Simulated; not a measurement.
# Ga15AlN16: results and run times by method

The system is a supercell of composition Ga15AlN16 with a charge of +1 per cell. A run at the HSE06 level (32 atoms, 1×1×1 shifted k mesh) needed 63 s, on one NVIDIA H100 GPU and 2 threads of an AMD EPYC 7R13 (Zen 3), building on an earlier run.

Cell: 32 atoms, edges of 6.437, 6.437 and 10.486 Å, angles of 90°, 90° and 120°, 11.76 Å³ per atom. Single points with forces, computed with an electronic-structure code. Settings: a 1×1×1 shifted k mesh; spin-polarised; total moment held. Hardware for each run: one NVIDIA H100 GPU and 2 threads of an AMD EPYC 7R13 (Zen 3).

| Method | Basis | Gap (eV) | Largest force (eV/Å) | Net moment (μB) | Wall time | Notes |
| --- | --- | --- | --- | --- | --- | --- |
| PBE | PAW, 550 eV | 0.17 | 0.028 | 1.00 | 26 s |  |
| r²SCAN | PAW, 500 eV | 0.23 | 0.097 | 1.00 | 33 s |  |
| HSE06 | PAW, 420 eV | 0.72 | 0.121 | 1.00 | 63 s | started from an earlier run; also populations, field gradients and analysis of states |

No ratio to PBE is drawn for r²SCAN or HSE06, since the runs differ in settings. At one k point in this cell, the results of HSE06 may be off.

Times are wall-clock times, each measured once on a shared host, where other jobs can slow it. Other jobs may have used the GPU too. The times of the program are those of a development build of December 2026. With spin, its times can include a search for a lower state. Gaps lie between the cell's highest filled and lowest empty level on the k mesh. The 1×1×1 mesh is coarse, and a denser one would cost more. Results belong to these settings; their convergence is not shown here.
